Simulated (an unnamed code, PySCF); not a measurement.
# How long does PBE0 take for H2SO4?

H2SO4 (SMILES O=[S+][O-].OO) has 7 atoms, and is taken here as neutral and with spin multiplicity 1. An NMR calculation at the PBE0/pcSseg-2 level (215 basis functions) needed 22 s in PySCF, on 1 thread of an Intel Xeon Platinum 8488C (Sapphire Rapids).

Neighbour distances: S–O 1.44 to 1.45 Å, O–O 1.41 Å, O–H 0.97 to 0.99 Å. No bond of normal length joins SO2 and H2O2, which come within 1.75 Å. Single points, run with the unnamed code. Each run used 1 thread of an Arm Neoverse V1.

| Method | Basis | Energy (hartree) | Notes |
| --- | --- | --- | --- |
| r²SCAN-D4 | def2-SVP (84 functions) | −699.61239 | no search from other starts |
| HF | STO-3G (31 functions) | −689.38203 |  |

Another geometry was used too. Neighbour distances: S–O 1.46 to 1.47 Å, O–O 1.41 Å, O–H 0.97 to 0.98 Å. No bond of normal length joins SO2 and H2O2, which come within 1.87 Å. NMR calculation with field gradients, run with PySCF 2.14.0 (with in-house routines). Settings: pcSseg-2 (215 functions); density fitting. PBE0 took 22 s on 1 thread of an Intel Xeon Platinum 8488C (Sapphire Rapids). Result: mean H shielding 25.48 ppm, HOMO–LUMO gap 5.48 eV.

The r²SCAN-D4/def2-SVP run was launched with `dft run input.yaml --threads 1 --pin off --max-ram 2610MiB --events-out events.jsonl --progress --plain --runs-dir runs`.

Each time is the wall time of a single run on a shared host, where other jobs can slow it. Results belong to these settings; their convergence is not shown here.
